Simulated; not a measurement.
# How long does r²SCAN take for CH2F2GeSi?

CH2F2GeSi (SMILES [CH2]=[Ge]=[Si](F)F) has 7 atoms, and is taken here as neutral and with spin multiplicity 1. A run at the r²SCAN-D4/def2-SVP level (102 basis functions) finished in 5.7 s, on 2 threads of an AMD EPYC (Zen 3). Every run below took under ten seconds.

Neighbour distances: Ge–Si 2.39 Å, Ge–C 1.82 Å, Si–F 1.61 to 1.62 Å, C–H 1.08 Å. Single points, run with an electronic-structure code. Hardware for each run: 2 threads of an AMD EPYC (Zen 3).
- r²SCAN-D4 (def2-SVP, 102 functions; no search from other starts): 5.7 s; energy −2604.83197 hartree
- HF (STO-3G, 44 functions): 1.8 s; energy −2571.89777 hartree

No cost ratio is given, since the runs differ in settings.

The r²SCAN-D4/def2-SVP run was launched with `dft run input.yaml --threads 2 --pin off --max-ram 4350MiB --events-out events.jsonl --progress --plain --runs-dir runs`.

Times are wall-clock times, each measured once on a shared host, where other jobs can slow it. The times of the program are those of a development build of December 2026. Unless noted, its times include a search for a lower state from other starts. Results belong to these settings; their convergence is not shown here.
